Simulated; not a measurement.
# The cost of calculations on CH5F3GeSSi

CH5F3GeSSi (SMILES F[C](F)(F)[GeH]([SiH3])[SH]) has 12 atoms, and is taken here as neutral and with spin multiplicity 1. A run at the CCSD(T)/def2-SVP level (149 basis functions) needed 2.7 min, on 2 threads of an Intel Xeon at 2.5 GHz (Skylake/Cascade Lake).

Neighbour distances include: Ge–S 2.24 Å, Ge–Si 2.39 Å, Ge–C 2.02 Å, C–F 1.35 to 1.36 Å. Single points, run with an electronic-structure code. Each one ran with 2 threads of an Intel Xeon at 2.5 GHz (Skylake/Cascade Lake).
- MP2 (def2-TZVPP, 326 functions; 23 frozen orbitals): 58 s; energy −3102.58515 hartree, correlation energy −1.46155 hartree
- CCSD(T) (def2-SVP, 149 functions; 23 frozen orbitals): 2.7 min; energy −3101.41635 hartree, correlation energy −1.22077 hartree

No cost ratio is given, since the runs differ in settings.

Another geometry was used too. Neighbour distances include: Ge–S 2.23 Å, Ge–Si 2.39 Å, Ge–C 2.02 Å, C–F 1.34 to 1.36 Å. Single point, computed with an electronic-structure code. Settings: def2-SVP (149 functions); no search from other starts. r²SCAN-D4 took 9.3 s on 2 threads of an Intel Xeon at 2.5 GHz (Skylake/Cascade Lake). Result: energy −3104.41364 hartree, HOMO–LUMO gap 5.02 eV.

The CCSD(T)/def2-SVP run was launched with `dft run input.yaml --threads 2 --pin off --max-ram 5220MiB --events-out events.jsonl --progress --plain --runs-dir runs`.

Each time is the wall time of a single run on a shared host, where other jobs can slow it. The times of the program are those of a development build of December 2026. Unless noted, its times include a search for a lower state from other starts. The results hold for the settings shown, and need not be converged.
